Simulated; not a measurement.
# Timings for VN3H6O: r²SCAN, CCSD(T) and more

VN3H6O (SMILES [NH]=[V]([NH2])([NH2])[OH]) has 11 atoms, and is taken here as neutral and with spin multiplicity 3, which need not be its ground state. A run at the CCSD(T)/def2-SVP level (117 basis functions) took 1.8 min, on 2 threads of a virtual AMD Turin (Zen 5). Every run below took under five minutes.

Neighbour distances: V–O 1.77 Å, V–N 1.82 to 1.85 Å, O–H 0.96 Å, N–H 1.02 to 1.03 Å. Single points, computed with an electronic-structure code. Settings: unrestricted. Hardware for each run: 2 threads of a virtual AMD Turin (Zen 5).

| Method | Basis | Energy (hartree) | Correlation energy (hartree) | Wall time | Notes |
| --- | --- | --- | --- | --- | --- |
| MP2 | def2-TZVPP (272 functions) | −1186.05236 | −1.36446 | 79 s | 9 frozen orbitals |
| CCSD(T) | def2-SVP (117 functions) | −1185.34414 | −1.10308 | 1.8 min | 9 frozen orbitals |

No cost ratio is given, since the runs differ in settings.

Another geometry was used too. Neighbour distances: V–O 1.77 Å, V–N 1.60 to 1.83 Å, O–H 0.96 Å, N–H 1.01 to 1.02 Å. Single point, run with an electronic-structure code. Settings: def2-TZVPD (253 functions); unrestricted. PBE0 took 2.4 min on 2 threads of a virtual AMD Turin (Zen 5). Result: energy −1186.68326 hartree.

Another geometry was used too. Neighbour distances: V–O 1.63 Å, V–N 1.60 to 1.97 Å, O–H 0.96 Å, N–H 1.01 to 1.02 Å. Single point, run with an electronic-structure code. Settings: def2-SVP (117 functions); unrestricted; no search from other starts. r²SCAN-D4 took 3.9 s on 2 threads of a virtual AMD Turin (Zen 5). Result: energy −1186.64817 hartree.

The CCSD(T)/def2-SVP run was launched with `dft run input.yaml --threads 2 --pin off --max-ram 5220MiB --events-out events.jsonl --progress --plain --runs-dir runs`.

Times are wall-clock times, each measured once on a shared host, where other jobs can slow it. The times of the program are those of a development build of December 2026. Unless noted, its times include a search for a lower state from other starts. Results belong to these settings; their convergence is not shown here.
